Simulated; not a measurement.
# CH7NOSSi2: results and run times by method

CH7NOSSi2 (SMILES O=CN([SiH3])[SiH2]S) has 13 atoms, and is taken here as neutral and with spin multiplicity 1. A run at the CCSD(T)/def2-SVP level (131 basis functions) needed 8.7 s, on 2 threads of an Intel Xeon 6975P-C (Granite Rapids). Every run below took under ten seconds.

Neighbour distances include: Si–S 2.14 Å, Si–N 1.79 to 1.81 Å, C–O 1.23 Å, C–N 1.38 Å. Single points, run with an electronic-structure code. Each one ran with 2 threads of an Intel Xeon 6975P-C (Granite Rapids).

| Method | Basis | Energy (hartree) | Correlation energy (hartree) | Wall time | Notes |
| --- | --- | --- | --- | --- | --- |
| MP2 | def2-TZVPP (317 functions) | −1147.86379 | −1.02207 | 8.1 s | 18 frozen orbitals |
| CCSD(T) | def2-SVP (131 functions) | −1147.19344 | −0.89836 | 8.7 s | 18 frozen orbitals |

No ratio is drawn from the two times, since the runs differ in settings.

Another geometry was used too. Neighbour distances include: Si–S 2.14 Å, Si–N 1.74 to 1.79 Å, C–O 1.21 Å, C–N 1.33 Å. Single point, computed with an electronic-structure code. Settings: def2-SVP (131 functions); no search from other starts. r²SCAN-D4 took 1.5 s on 2 threads of an Intel Xeon 6975P-C (Granite Rapids). Result: energy −1148.93160 hartree, HOMO–LUMO gap 5.60 eV.

The CCSD(T)/def2-SVP run was launched with `dft run input.yaml --threads 2 --pin off --max-ram 5220MiB --events-out events.jsonl --progress --plain --runs-dir runs`.

Times are wall-clock times, each measured once on a host shared with other jobs, which makes it rough. The times of the program are those of a development build of December 2026. Unless noted, its times include a search for a lower state from other starts. Results belong to these settings; their convergence is not shown here.
